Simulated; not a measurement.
# How long does CCSD(T) take for C3H5ClGeN2?

C3H5ClGeN2 (SMILES Clc1c[c]([GeH3])[nH]n1) has 12 atoms, and is taken here as neutral and with spin multiplicity 1. A run at the CCSD(T)/def2-SVP level (145 basis functions) took 1.8 min, on 2 threads of an Intel Xeon at 2.5 GHz (Skylake/Cascade Lake). Every run below took under five minutes.

Neighbour distances include: Ge–C 1.95 Å, C–Cl 1.73 Å, N–N 1.34 Å, C–N 1.32 to 1.37 Å. Single points, computed with an electronic-structure code. Each one ran with 2 threads of an Intel Xeon at 2.5 GHz (Skylake/Cascade Lake).

| Method | Basis | Energy (hartree) | Correlation energy (hartree) | Wall time | Notes |
| --- | --- | --- | --- | --- | --- |
| MP2 | def2-TZVPP (315 functions) | −2761.66051 | −1.32966 | 55 s | 19 frozen orbitals |
| CCSD(T) | def2-SVP (145 functions) | −2760.81843 | −1.16523 | 1.8 min | 19 frozen orbitals |

No ratio is drawn from the two times, since the runs differ in settings.

Another geometry was used too. Neighbour distances include: Ge–C 1.93 Å, C–Cl 1.70 Å, N–N 1.33 Å, C–N 1.32 to 1.35 Å. Single point, computed with an electronic-structure code. Settings: def2-SVP (145 functions); no search from other starts. r²SCAN-D4 took 7.5 s on 2 threads of an Intel Xeon at 2.5 GHz (Skylake/Cascade Lake). Result: energy −2763.27120 hartree, HOMO–LUMO gap 5.32 eV.

The CCSD(T)/def2-SVP run was launched with `dft run input.yaml --threads 2 --pin off --max-ram 5220MiB --events-out events.jsonl --progress --plain --runs-dir runs`.

Each time is the wall time of a single run on a shared host, where other jobs can slow it. The program was a development build of December 2026, and later builds may differ in speed. Unless noted, its times include a search for a lower state from other starts. Results belong to these settings; their convergence is not shown here.
